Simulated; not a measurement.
What PBE and PBE0 cost for C2H6CuN

C2H6CuN has 10 atoms, and is taken here with a charge of −1 and with spin multiplicity 2. A run at the PBE0-D4/def2-TZVPD level (213 basis functions) needed 8.5 s, on 4 threads of an Arm Neoverse V2, building on an earlier run. Every run below took under a minute.

Neighbour distances include: Cu–N 1.78 Å, Cu–C 2.01 Å, C–C 1.38 Å, N–H 1.01 Å. Single points, computed with an electronic-structure code. Settings: def2-TZVPD (213 functions); unrestricted; no search from other starts; started from an earlier run. Each one ran with 4 threads of an Arm Neoverse V2.

Method     Energy (hartree)  Wall time
PBE-D4     −1774.72612       12 s
r²SCAN-D4  −1775.04498       22 s
PBE0-D4    −1774.72341       8.5 s

No ratio to PBE-D4 is drawn for r²SCAN-D4 or PBE0-D4, because of a start from an earlier run. The highest filled level lies above zero in at least one run, where the extra charge is then held only by the finite basis.

The PBE0-D4 run was launched with:
    dft run in.yaml --threads 4 --pin off --events-out ev --progress --plain --max-ram 3916MiB

Each time is the wall time of a single run on a host shared with other jobs, which makes it rough. The times of the program are those of a development build of December 2026. Results belong to these settings; their convergence is not shown here.
